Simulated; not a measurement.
How long does r²SCAN take for C3H6Al2?

C3H6Al2 has 11 atoms, and is taken here as neutral and with spin multiplicity 1. A run at the r²SCAN-D4/def2-SVP level (108 basis functions) took 2.0 s, on 2 threads of an Arm Neoverse V2.

Neighbour distances: Al–C 1.93 to 2.39 Å, C–C 1.23 to 1.45 Å, Al–H 1.54 to 1.55 Å, C–H 1.10 Å. Single points, computed with an electronic-structure code. Hardware for each run: 2 threads of an Arm Neoverse V2.

Method     Basis                     Energy (hartree)  Wall time  Notes
r²SCAN-D4  def2-SVP (108 functions)  −602.33523        2.0 s      no search from other starts
HF         STO-3G (39 functions)     −593.66058        0.16 s

No cost ratio is given, since the runs differ in settings.

The r²SCAN-D4/def2-SVP run was launched with:
    dft run input.yaml --threads 2 --pin off --max-ram 4350MiB --events-out events.jsonl --progress --plain --runs-dir runs

Each time is the wall time of a single run on a host shared with other jobs, which makes it rough. The times of the program are those of a development build of December 2026. Unless noted, its times include a search for a lower state from other starts. The results hold for the settings shown, and need not be converged.
